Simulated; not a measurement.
# C4H3F3S at 3 levels of theory: results, times and hardware

C4H3F3S (SMILES C=CC(=S)C(F)(F)F) has 11 atoms, and is taken here as neutral and with spin multiplicity 1. A run at the CCSD(T)/def2-SVP level (131 basis functions) finished in 26 s, on 4 threads of an Arm Neoverse V1.

Neighbour distances: C–S 1.64 Å, C–F 1.34 to 1.36 Å, C–C 1.36 to 1.54 Å, C–H 1.10 Å. Single points, run with an electronic-structure code. Each one ran with 4 threads of an Arm Neoverse V1.

| Method | Basis | Energy (hartree) | Correlation energy (hartree) | Wall time | Notes |
| --- | --- | --- | --- | --- | --- |
| MP2 | def2-TZVPP (301 functions) | −850.76679 | −1.54534 | 9.6 s | 12 frozen orbitals |
| CCSD(T) | def2-SVP (131 functions) | −849.82354 | −1.28439 | 26 s | 12 frozen orbitals |

No ratio is drawn from the two times, since the runs differ in settings.

Another geometry was used too. Neighbour distances: C–S 1.63 Å, C–F 1.33 to 1.35 Å, C–C 1.34 to 1.52 Å, C–H 1.08 Å. Single point, computed with an electronic-structure code. Settings: def2-SVP (131 functions); no search from other starts. r²SCAN-D4 took 1.8 s on 4 threads of an Arm Neoverse V1. Result: energy −851.20727 hartree.

The CCSD(T)/def2-SVP run was launched with `dft run input.yaml --threads 4 --pin off --max-ram 7830MiB --events-out events.jsonl --progress --plain --runs-dir runs`.

Each time is the wall time of a single run on a host shared with other jobs, which makes it rough. The times of the program are those of a development build of December 2026. Unless noted, its times include a search for a lower state from other starts. Results belong to these settings; their convergence is not shown here.
